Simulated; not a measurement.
# CH5F3InN: results and run times by method

CH5F3InN (SMILES FC[NH2+][InH-]([F])[F]) has 11 atoms, and is taken here as neutral and with spin multiplicity 1. A run at the CCSD(T)/def2-SVP level (121 basis functions) finished in 23 s, on 2 threads of an Intel Xeon Platinum 8488C (Sapphire Rapids). Every run below took under a minute.

Neighbour distances include: In–F 1.98 Å, In–N 2.34 Å, C–F 1.36 Å, C–N 1.44 Å. Single points, computed with an electronic-structure code. Settings: core potential. Each run used 2 threads of an Intel Xeon Platinum 8488C (Sapphire Rapids).
- MP2 (def2-TZVPP, 275 functions; 9 frozen orbitals): 7.8 s; energy −584.44602 hartree, correlation energy −1.43758 hartree
- CCSD(T) (def2-SVP, 121 functions; 9 frozen orbitals): 23 s; energy −583.53531 hartree, correlation energy −1.02588 hartree

No cost ratio is given, since the runs differ in settings.

Another geometry was used too. Neighbour distances include: In–F 1.96 Å, In–N 2.34 Å, C–F 1.38 Å, C–N 1.44 Å. Single point, computed with an electronic-structure code. Settings: def2-SVP (121 functions); no search from other starts; core potential. r²SCAN-D4 took 1.8 s on 2 threads of an Intel Xeon Platinum 8488C (Sapphire Rapids). Result: energy −585.17461 hartree, HOMO–LUMO gap 6.68 eV.

The CCSD(T)/def2-SVP run was launched with `dft run input.yaml --threads 2 --pin off --max-ram 5220MiB --events-out events.jsonl --progress --plain --runs-dir runs`.

Each time is the wall time of a single run on a shared host, where other jobs can slow it. The program was a development build of December 2026, and later builds may differ in speed. Unless noted, its times include a search for a lower state from other starts. Results belong to these settings; their convergence is not shown here.
